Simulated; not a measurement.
# What HF and r²SCAN cost for AlN2H3S

AlN2H3S (SMILES [NH]1[AlH-]2[NH][S+]12) has 7 atoms, and is taken here as neutral and with spin multiplicity 1. A run at the r²SCAN-D4/def2-SVP level (79 basis functions) took 1.1 s, on 2 threads of an Arm Neoverse V2. Every run below took under ten seconds.

Neighbour distances include: Al–S 2.55 Å, N–S 1.77 Å, Al–N 1.79 Å, Al–H 1.50 Å. Single points, run with an electronic-structure code. Each one ran with 2 threads of an Arm Neoverse V2.

| Method | Basis | Energy (hartree) | Wall time | Notes |
| --- | --- | --- | --- | --- |
| r²SCAN-D4 | def2-SVP (79 functions) | −751.51509 | 1.1 s | no search from other starts |
| HF | STO-3G (31 functions) | −741.40962 | 0.08 s |  |

No ratio is drawn from the two times, since the runs differ in settings.

The r²SCAN-D4/def2-SVP run was launched with `dft run input.yaml --threads 2 --pin off --max-ram 4350MiB --events-out events.jsonl --progress --plain --runs-dir runs`.

Each time is the wall time of a single run on a shared host, where other jobs can slow it. The program was a development build of December 2026, and later builds may differ in speed. Unless noted, its times include a search for a lower state from other starts. The results hold for the settings shown, and need not be converged.
